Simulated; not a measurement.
# What HF and r²SCAN cost for CH4FO2Si

CH4FO2Si (SMILES C[Si]([O])(O)F) has 9 atoms, and is taken here as neutral and with spin multiplicity 2. A run at the r²SCAN-D4/def2-SVP level (94 basis functions) finished in 3.3 s, on 2 threads of an Arm Neoverse V2. Every run below took under ten seconds.

Neighbour distances include: Si–F 1.62 Å, Si–O 1.52 to 1.61 Å, Si–C 2.03 Å, O–H 0.96 Å. Single points, run with an electronic-structure code. Settings: unrestricted. Hardware for each run: 2 threads of an Arm Neoverse V2.

| Method | Basis | Energy (hartree) | Wall time | Notes |
| --- | --- | --- | --- | --- |
| r²SCAN-D4 | def2-SVP (94 functions) | −579.87538 | 3.3 s | no search from other starts |
| HF | STO-3G (33 functions) | −571.04446 | 0.36 s |  |

No cost ratio is given, since the runs differ in settings.

The r²SCAN-D4/def2-SVP run was launched with `dft run input.yaml --threads 2 --pin off --max-ram 4350MiB --events-out events.jsonl --progress --plain --runs-dir runs`.

Each time is the wall time of a single run on a shared host, where other jobs can slow it. The program was a development build of December 2026, and later builds may differ in speed. Unless noted, its times include a search for a lower state from other starts. Results belong to these settings; their convergence is not shown here.
